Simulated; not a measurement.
# C3H7AlBF3: results and run times by method

C3H7AlBF3 has 15 atoms, and is taken here as neutral and with spin multiplicity 1. A run at the r²SCAN-D4/def2-SVP level (151 basis functions) needed 6.9 s, on 2 threads of an Intel Xeon at 2.5 GHz (Skylake/Cascade Lake). Every run below took under ten seconds.

Neighbour distances include: Al–F 2.10 Å, Al–C 2.01 to 2.05 Å, Al–B 2.44 Å, C–F 1.33 to 1.41 Å. Single points, run with an electronic-structure code. Each run used 2 threads of an Intel Xeon at 2.5 GHz (Skylake/Cascade Lake).

| Method | Basis | Energy (hartree) | HOMO–LUMO gap (eV) | Wall time | Notes |
| --- | --- | --- | --- | --- | --- |
| r²SCAN-D4 | def2-SVP (151 functions) | −684.68465 | 4.64 | 6.9 s | no search from other starts |
| HF | STO-3G (51 functions) | −673.83818 | – | 1.2 s |  |

No ratio is drawn from the two times, since the runs differ in settings.

The r²SCAN-D4/def2-SVP run was launched with `dft run input.yaml --threads 2 --pin off --max-ram 5220MiB --events-out events.jsonl --progress --plain --runs-dir runs`.

Times are wall-clock times, each measured once on a host shared with other jobs, which makes it rough. The times of the program are those of a development build of December 2026. Unless noted, its times include a search for a lower state from other starts. The results hold for the settings shown, and need not be converged.
